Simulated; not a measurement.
# Timings for Cu2H4O4: PBE, CCSD(T) and more

Cu2H4O4 has 10 atoms, and is taken here as neutral and with spin multiplicity 3, which need not be its ground state. A run at the CCSD(T)/def2-SVP level (138 basis functions) took 2.6 min, on 4 threads of an Arm Neoverse V1, building on an earlier run.

Neighbour distances: Cu–Cu 2.84 Å, Cu–O 1.80 to 1.95 Å, O–H 0.98 Å. Single points, computed with an electronic-structure code. Settings: unrestricted. Hardware for each run: 4 threads of an Arm Neoverse V1.

| Method | Basis | Energy (hartree) | Correlation energy (hartree) | Dipole (D) | Wall time | Notes |
| --- | --- | --- | --- | --- | --- | --- |
| PBE-D4 | def2-TZVP (238 functions) | −3583.76044 | – | – | 7.0 s | no search from other starts; started from an earlier run |
| B97M-V | def2-TZVP (238 functions) | −3583.77653 | – | – | 22 s | no search from other starts; started from an earlier run |
| r²SCAN-D4 | def2-TZVP (238 functions) | −3584.39303 | – | 1.09 | 15 s | no search from other starts; started from an earlier run; also forces |
| HF | STO-3G (60 functions) | −3538.64303 | – | – | 5.5 s | no search from other starts |
| LC-ωPBE | def2-TZVP (238 functions) | −3583.93749 | – | – | 21 s | no search from other starts; started from an earlier run |
| PBE0-D4 | def2-TZVP (238 functions) | −3583.73026 | – | – | 22 s | no search from other starts; started from an earlier run |
| PBE-QIDH | def2-mTZVP (174 functions) | −3583.08323 | – | – | 29 s | 14 frozen orbitals |
| MP2 | def2-TZVP (238 functions) | −3581.59069 | −1.68019 | – | 16 s | 22 frozen orbitals; no search from other starts; started from an earlier run |
| RPA@PBE | def2-TZVP (238 functions) | −3582.21520 | −2.59935 | – | 14 s | 22 frozen orbitals; no search from other starts; started from an earlier run |
| CCSD(T) | def2-SVP (138 functions) | −3580.36098 | −1.29692 | – | 2.6 min | 22 frozen orbitals; no search from other starts; started from an earlier run |

No ratio to PBE-D4/def2-TZVP is drawn for the higher levels, because of different settings or a start from an earlier run. ⟨S²⟩ of the unrestricted determinant reaches 4.03, against 2.00 for a pure spin state.

The CCSD(T)/def2-SVP run was launched with `dft run in.yaml --threads 4 --pin off --events-out ev --progress --plain --max-ram 4787MiB`.

Times are wall-clock times, each measured once on a host shared with other jobs, which makes it rough. The program was a development build of December 2026, and later builds may differ in speed. Unless noted, its times include a search for a lower state from other starts. The results hold for the settings shown, and need not be converged.
